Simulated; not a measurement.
The cost of calculations on TaSiH2

TaSiH2 has 4 atoms, and is taken here with a charge of +1 and with spin multiplicity 7, which need not be its ground state. A run at the CCSDT(Q)/def2-SVP level (60 basis functions) finished in 75 s, on 1 thread of an Arm Neoverse V2.

Neighbour distances: Ta–Si 2.50 Å, Si–H 1.50 Å. Single points, run with an electronic-structure code. Settings: def2-SVP (60 functions); core potential. Each run used 1 thread of an Arm Neoverse V2.

Method            Energy (hartree)  Correlation energy (hartree)  Wall time  Notes
BLYP              −347.03258        –                             16 s       unrestricted
PBE               −346.93986        –                             14 s       unrestricted
r²SCAN            −347.07669        –                             44 s       unrestricted; also forces
HF                −345.96104        –                             3.3 s      unrestricted
B3LYP             −347.09325        –                             7.0 s      unrestricted
CAM-B3LYP         −346.99620        –                             7.0 s      unrestricted
ωB97M-V           −346.93523        –                             31 s       unrestricted; also forces
B2PLYP            −346.73066        –                             8.0 s      9 frozen orbitals; unrestricted
MP2               −346.61621        −0.11034                      8.0 s      9 frozen orbitals; unrestricted; scalar-relativistic; also forces
RPA@PBE           −346.21863        −0.29040                      22 s       9 frozen orbitals; unrestricted
SC-NEVPT2(10,11)  −346.06787        –                             38 s       frozen core; restricted open-shell
CCSD(T)           −346.10635        −0.14530                      27 s       9 frozen orbitals; unrestricted; also forces
CCSDT(Q)          −346.10767        −0.14663                      75 s       9 frozen orbitals; unrestricted

No ratio to PBE is drawn for the higher levels, because of different settings or searches for a lower state. CCSDT(Q) lies 1.32 millihartree below CCSD(T).

The CCSDT(Q) run was launched with:
    dft run in.yaml --threads 1 --pin off --events-out ev --progress --plain --max-ram 2393MiB

Each time is the wall time of a single run on a host shared with other jobs, which makes it rough. The program was a development build of December 2026, and later builds may differ in speed. Unless noted, its times include a search for a lower state from other starts. Results belong to these settings; their convergence is not shown here.
